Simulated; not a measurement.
# What PBE and MP2 cost for As2Se3

As2Se3 has 5 atoms, and is taken here with a charge of −1 and with spin multiplicity 4, which need not be its ground state. A run at the MP2/def2-TZVPD level (279 basis functions) took 36 s, on 4 threads of an Arm Neoverse V2, building on an earlier run. Every run below took under a minute.

Neighbour distances: As–Se 2.31 to 2.45 Å. Single points, run with an electronic-structure code. Settings: unrestricted; no search from other starts. Hardware for each run: 4 threads of an Arm Neoverse V2.

| Method | Basis | Energy (hartree) | Correlation energy (hartree) | Wall time | Notes |
| --- | --- | --- | --- | --- | --- |
| PBE-D4 | def2-TZVPD (279 functions) | −11674.85402 | – | 11 s | started from an earlier run |
| r²SCAN-D4 | def2-TZVPD (279 functions) | −11676.53201 | – | 22 s | started from an earlier run |
| HF | STO-3G (90 functions) | −11539.24050 | – | 3.6 s |  |
| PBE0-D4 | def2-TZVPD (279 functions) | −11675.18769 | – | 25 s | started from an earlier run |
| r²SCAN0-D4 | def2-TZVPD (279 functions) | −11676.47071 | – | 41 s | started from an earlier run |
| MP2 | def2-TZVPD (279 functions) | −11669.35834 | −1.29811 | 36 s | 45 frozen orbitals; started from an earlier run |

No ratio to PBE-D4/def2-TZVPD is drawn for the higher levels, because of a start from an earlier run. The highest filled level lies above zero in at least one run, where the extra charge is then held only by the finite basis.

The MP2/def2-TZVPD run was launched with `dft run in.yaml --threads 4 --pin off --events-out ev --progress --plain --max-ram 4787MiB`.

Each time is the wall time of a single run on a host shared with other jobs, which makes it rough. The times of the program are those of a development build of December 2026. Results belong to these settings; their convergence is not shown here.
